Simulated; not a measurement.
Li63GaS32: results and run times by method

The system is a supercell of composition Li63GaS32 with a charge of +2 per cell. A run at the HSE06 level (96 atoms, 1×1×1 shifted k mesh) needed 19 s, on one NVIDIA GB200 GPU and 8 threads of an Arm Neoverse V2.

Cell: 96 atoms, edges of 11.314 Å, angles of 90°, 15.09 Å³ per atom. Single point with forces, populations and analysis of states, computed with an electronic-structure code. Settings: plane waves to 420 eV with PAW; a 1×1×1 shifted k mesh; no spin polarisation; symmetry off. HSE06 took 19 s on one NVIDIA GB200 GPU and 8 threads of an Arm Neoverse V2. Result: gap 4.23 eV, largest force 0.077 eV/Å.

Starting cell: 96 atoms, edges of 11.314 Å, angles of 90°, 15.09 Å³ per atom. Its atoms' positions may differ from those above. Relaxation of the atoms, computed with an electronic-structure code. Further output: populations. Settings: plane waves to 420 eV with PAW; a 1×1×1 shifted k mesh; no spin polarisation; symmetry off. PBEsol took 3.8 s on one NVIDIA GB200 GPU and 8 threads of an Arm Neoverse V2. Result: gap 3.02 eV.

The HSE06 run was launched with:
    dft run in.yaml --threads 8 --pin off --max-ram 118750MiB --runs-dir r --events-out ev --progress --plain --backend cuda --devices 0, --max-vram 170GiB

Times are wall-clock times, each measured once on a host shared with other jobs, which makes it rough. Other jobs may have used the GPU too. The program was a development build of December 2026, and later builds may differ in speed. Gaps lie between the cell's highest filled and lowest empty level on the k mesh. Results belong to these settings; their convergence is not shown here.
